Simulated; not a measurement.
# WSi54 at 3 levels of theory: results, times and hardware

The system is a supercell of composition WSi54. A run at the HSE06 level (55 atoms, 1×1×1 shifted k mesh) needed 77 s, on 8 threads of an Arm Neoverse V2, building on an earlier run. Every run below took under five minutes.

Cell: 55 atoms, edges of 11.603 Å, angles of 60°, 20.08 Å³ per atom. Single points with forces, computed with an electronic-structure code. Settings: no spin polarisation. Each one ran with 8 threads of an Arm Neoverse V2.
- PBE (plane waves to 420 eV with PAW (an earlier set); 2×2×2 shifted mesh; started from an earlier run; also populations and analysis of states): 13 s; gap 0.39 eV, largest force 0.024 eV/Å
- r²SCAN (plane waves to 500 eV with PAW (an earlier set); 2×2×2 shifted mesh): 35 s; gap 0.53 eV, largest force 0.212 eV/Å
- HSE06 (plane waves to 420 eV with PAW (an earlier set); 1×1×1 shifted mesh; started from an earlier run; also populations and analysis of states): 77 s; largest force 0.598 eV/Å

No ratio to PBE is drawn for r²SCAN or HSE06, since the runs differ in settings. At one k point in this cell, the results of HSE06 may be off.

The HSE06 run was launched with `dft run input.yaml --threads 8 --pin off --max-ram 18841MiB --backend cpu --events-out ev --progress --plain --runs-dir out`.

Times are wall-clock times, each measured once on a host shared with other jobs, which makes it rough. The program was a development build of December 2026, and later builds may differ in speed. Gaps lie between the cell's highest filled and lowest empty level on the k mesh. Results belong to these settings; their convergence is not shown here.
